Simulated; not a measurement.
# GeSiNH at 12 levels of theory: results, times and hardware

GeSiNH has 4 atoms, and is taken here as neutral and with spin multiplicity 1. A run at the CCSDT(Q)/cc-pVDZ level (64 basis functions) finished in 3.6 min, on 1 thread of an Arm Neoverse V1. Every run below took under five minutes.

Neighbour distances: Ge–N 1.87 Å, Si–N 1.68 Å, N–H 1.06 Å. Single points, computed with an electronic-structure code.

| Method | Basis | Energy (hartree) | Correlation energy (hartree) | Dipole (D) | Wall time | Hardware | Notes |
| --- | --- | --- | --- | --- | --- | --- | --- |
| PBE | cc-pVDZ (64 functions) | −2421.21358 | – | – | 32 s | 1 thread, Arm Neoverse V1 | unrestricted |
| r²SCAN | cc-pVDZ (64 functions) | −2421.66320 | – | 0.64 | 1.9 min | 1 thread, Arm Neoverse V1 | unrestricted; also forces |
| HF | cc-pVDZ (64 functions) | −2419.23027 | – | – | 12 s | 1 thread, Arm Neoverse V1 | unrestricted |
| B3LYP | cc-pVDZ (64 functions) | −2421.79546 | – | – | 48 s | 1 thread, Arm Neoverse V1 | unrestricted |
| BHLYP | cc-pVDZ (64 functions) | −2421.67681 | – | – | 15 s | 1 thread, Arm Neoverse V1 | unrestricted |
| r²SCAN0 | cc-pVDZ (64 functions) | −2421.62459 | – | – | 94 s | 1 thread, Arm Neoverse V1 | unrestricted |
| B2PLYP | cc-pVDZ (64 functions) | −2421.13365 | – | – | 19 s | 1 thread, Arm Neoverse V1 | 20 frozen orbitals; unrestricted |
| RPA@PBE | cc-pVDZ (64 functions) | −2419.70109 | −0.54701 | – | 43 s | 1 thread, Arm Neoverse V1 | 20 frozen orbitals; unrestricted |
| MRCISD+Q(8,8) | cc-pVDZ (64 functions) | −2419.56625 | – | – | 60 s | 1 thread, Arm Neoverse V1 | frozen core |
| CCSD(T) | cc-pVTZ (121 functions) | −2419.74305 | −0.40654 | – | 53 s | 1 × NVIDIA H100 + 2 threads, AMD EPYC 7R13 (Zen 3) | 20 frozen orbitals; unrestricted; also forces |
| CCSDT(Q) | cc-pVDZ (64 functions) | −2419.57009 | −0.33981 | – | 3.6 min | 1 thread, Arm Neoverse V1 | 20 frozen orbitals; unrestricted |

No ratio to PBE/cc-pVDZ is drawn for the higher levels, because of different hardware or settings or searches for a lower state. ⟨S²⟩ of the unrestricted determinant reaches 1.02, against 0.00 for a pure spin state. The T1 diagnostic reaches 0.048, so coupled cluster is less dependable here than usual.

Another geometry was used too. Neighbour distances: Ge–N 1.89 Å, Si–N 1.73 Å, N–H 1.06 Å. The geometry need not be a minimum. Single points, computed with an electronic-structure code. Settings: cc-pVDZ (64 functions); unrestricted. Hardware for each run: 1 thread of an Arm Neoverse V1.

| Method | Energy (hartree) | Correlation energy (hartree) | Wall time | Notes |
| --- | --- | --- | --- | --- |
| PBE | −2421.21594 | – | 19 s |  |
| MP2 | −2419.54293 | −0.30855 | 14 s | 15 frozen orbitals |

No ratio is drawn from the two times, because of searches for a lower state. ⟨S²⟩ of the unrestricted determinant reaches 1.01, against 0.00 for a pure spin state.

The CCSDT(Q)/cc-pVDZ run was launched with `dft run in.yaml --threads 1 --pin off --events-out ev --progress --plain --max-ram 2393MiB`.

Each time is the wall time of a single run on a shared host, where other jobs can slow it. Other jobs may have used the GPU too. The program was a development build of December 2026, and later builds may differ in speed. Unless noted, its times include a search for a lower state from other starts. The results hold for the settings shown, and need not be converged.
